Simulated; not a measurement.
# What LDA and CCSD(T) cost for C11H8O2

C11H8O2 (SMILES O=C(O)c1ccc2ccccc2c1) has 21 atoms, and is taken here as neutral and with spin multiplicity 1. A run at the CCSD(T)/def2-TZVPP level (515 basis functions) took 96 s, on one NVIDIA H100 GPU and 5 threads of an AMD EPYC 7R13 (Zen 3).

Neighbour distances: C–O 1.20 to 1.35 Å, C–C 1.36 to 1.48 Å, O–H 0.97 Å, C–H 1.08 Å. Single points, computed with an electronic-structure code. Each one ran with one NVIDIA H100 GPU and 5 threads of an AMD EPYC 7R13 (Zen 3).

| Method | Basis | Energy (hartree) | Correlation energy (hartree) | HOMO–LUMO gap (eV) | Dipole (D) | Wall time | Notes |
| --- | --- | --- | --- | --- | --- | --- | --- |
| LDA | def2-TZVPP (515 functions) | −569.75907 | – | 3.17 | – | 12 s |  |
| revPBE-D4 | def2-TZVPP (515 functions) | −574.61023 | – | 3.21 | – | 13 s |  |
| B97M-V | def2-TZVPP (515 functions) | −574.68395 | – | 3.49 | – | 15 s |  |
| r²SCAN-D4 | def2-TZVPP (515 functions) | −574.38786 | – | 3.44 | 2.49 | 14 s | also forces |
| CAM-B3LYP-D4 | def2-TZVPP (515 functions) | −574.42751 | – | 6.97 | – | 9.0 s |  |
| HSE06-D4 | def2-TZVPP (515 functions) | −574.01937 | – | 4.11 | – | 14 s |  |
| PBE0-D4 | def2-TZVPP (515 functions) | −574.05061 | – | 4.85 | – | 13 s |  |
| PBE-QIDH | def2-TZVPP (515 functions) | −573.93292 | – | – | – | 11 s | 13 frozen orbitals |
| MP2 | def2-QZVPP (981 functions) | −573.52863 | −2.31467 | – | – | 38 s | 13 frozen orbitals |
| RPA@PBE | def2-TZVPP (515 functions) | −574.42255 | −3.35482 | – | – | 22 s | 13 frozen orbitals |
| CCSD(T) | def2-TZVPP (515 functions) | −573.49530 | −2.30473 | – | – | 96 s | 13 frozen orbitals |

No ratio to LDA/def2-TZVPP is drawn for the higher levels, because of different settings or a GPU on a shared host. A busy host probably lengthened several of these runs.

The CCSD(T)/def2-TZVPP run was launched with `dft run in.yaml --threads 5 --pin off --events-out ev --progress --plain --max-ram 66560MiB --backend cuda --devices 0, --max-vram 37GiB`.

Times are wall-clock times, each measured once on a host shared with other jobs, which makes it rough. Other jobs may have used the GPU too. The times of the program are those of a development build of December 2026. Unless noted, its times include a search for a lower state from other starts. The results hold for the settings shown, and need not be converged.
